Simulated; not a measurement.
# The cost of calculations on Si2H2SO

Si2H2SO has 6 atoms, and is taken here as neutral and with spin multiplicity 1. A run at the CCSD(T)/def2-TZVP level (154 basis functions) took 18 s, on 2 threads of an Intel Xeon Platinum 8488C (Sapphire Rapids). Every run below took under a minute.

Neighbour distances: Si–S 2.01 Å, Si–Si 2.75 Å, Si–O 1.63 to 1.85 Å, Si–H 1.49 to 1.55 Å. Single points, computed with an electronic-structure code. Each one ran with 2 threads of an Intel Xeon Platinum 8488C (Sapphire Rapids).
- PBE0 (def2-TZVPD, 190 functions; also forces): 6.9 s; energy −1053.24829 hartree, HOMO–LUMO gap 4.13 eV, dipole 2.54 D
- CCSD(T) (def2-TZVP, 154 functions; 16 frozen orbitals): 18 s; energy −1052.20857 hartree, correlation energy −0.67954 hartree

No cost ratio is given, since the runs differ in settings.

The CCSD(T)/def2-TZVP run was launched with `dft run input.yaml --threads 2 --pin off --max-ram 4350MiB --events-out events.jsonl --progress --plain --runs-dir runs`.

Times are wall-clock times, each measured once on a shared host, where other jobs can slow it. The times of the program are those of a development build of December 2026. Unless noted, its times include a search for a lower state from other starts. Results belong to these settings; their convergence is not shown here.
